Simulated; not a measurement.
# C6H16FeN6: results and run times by method

C6H16FeN6 has 29 atoms, and is taken here as neutral and with spin multiplicity 1. A run at the CCSD(T)/def2-SVP level (279 basis functions) took 14 s, on one NVIDIA H100 GPU and 2 threads of an AMD EPYC 7R13 (Zen 3), building on an earlier run. Every run below took under a minute.

Neighbour distances include: Fe–N 2.03 Å, Fe–C 1.92 Å, C–N 1.18 to 1.47 Å, C–C 1.52 Å. Single points, run with an electronic-structure code. Settings: no search from other starts. Hardware for each run: one NVIDIA H100 GPU and 2 threads of an AMD EPYC 7R13 (Zen 3).

| Method | Basis | Energy (hartree) | Correlation energy (hartree) | HOMO–LUMO gap (eV) | Wall time | Notes |
| --- | --- | --- | --- | --- | --- | --- |
| LDA | def2-TZVP (513 functions) | −1823.52444 | – | 2.09 | 2.7 s | density fitting; started from an earlier run |
| PBE-D4 | def2-TZVP (513 functions) | −1829.90715 | – | 2.30 | 3.0 s | density fitting; started from an earlier run; also forces |
| r²SCAN-D4 | def2-TZVP (513 functions) | −1830.47641 | – | 3.15 | 3.1 s | density fitting; started from an earlier run |
| HF | 6-31G (167 functions) | −1825.22272 | – | 12.92 | 2.3 s |  |
| B3LYP-D4 | 6-31G (167 functions) | −1830.32441 | – | 4.33 | 2.8 s |  |
| PBE0-D4 | def2-TZVP (513 functions) | −1829.91766 | – | 5.21 | 2.5 s | density fitting; started from an earlier run |
| r²SCANh-D4 | def2-TZVP (513 functions) | −1830.41736 | – | 4.27 | 3.3 s | density fitting; started from an earlier run |
| MP2 | def2-TZVP (513 functions) | −1828.59710 | −2.76708 | – | 3.7 s | 17 frozen orbitals; started from an earlier run |
| RPA@PBE | STO-3G (94 functions) | −1806.30432 | −1.72111 | – | 9.0 s | 17 frozen orbitals |
| CCSD(T) | def2-SVP (279 functions) | −1827.45891 | −2.42575 | – | 14 s | 17 frozen orbitals; started from an earlier run |

No ratio to PBE-D4/def2-TZVP is drawn for the higher levels, since the runs differ in settings.

The CCSD(T)/def2-SVP run was launched with `dft run in.yaml --threads 2 --pin off --events-out ev --progress --plain --max-ram 22528MiB --backend cuda --devices 0, --max-vram 18GiB`.

Each time is the wall time of a single run on a shared host, where other jobs can slow it. Other jobs may have used the GPU too. The times of the program are those of a development build of December 2026. The results hold for the settings shown, and need not be converged.
